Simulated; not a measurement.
# The cost of calculations on HF2

HF2 has 3 atoms, and is taken here as neutral and with spin multiplicity 2. A run at the PBE0-D4/def2-SVPD level (54 basis functions) finished in 0.98 s, on 1 thread of an Arm Neoverse V1. Every run below took under ten seconds.

Neighbour distances: F–H 1.06 Å. No bond of normal length joins HF and F, which come within 2.10 Å. Single points with forces, computed with an electronic-structure code. Settings: aug-cc-pVTZ (115 functions); unrestricted.
- PBE-D4: 9.2 s on 1 thread of an Arm Neoverse V2; energy −200.05491 hartree, dipole 1.64 D
- HF: 6.8 s on 1 thread of an Arm Neoverse N1; energy −199.44425 hartree, dipole 2.21 D

No cost ratio is given, since the runs differ in hardware.

Another geometry was used too. Neighbour distances: F–H 0.99 Å. No bond of normal length joins HF and F, which come within 1.61 Å. Single point with forces, run with an electronic-structure code. Settings: def2-SVPD (54 functions); unrestricted. PBE0-D4 took 0.98 s on 1 thread of an Arm Neoverse V1. Result: energy −199.79254 hartree, dipole 3.08 D.

The PBE0-D4/def2-SVPD run was launched with `dft run input.yaml --threads 1 --pin off --max-ram 2560MiB --backend cpu --events-out ev --progress --plain --runs-dir out`.

Each time is the wall time of a single run on a shared host, where other jobs can slow it. The times of the program are those of a development build of December 2026. Unless noted, its times include a search for a lower state from other starts. The results hold for the settings shown, and need not be converged.
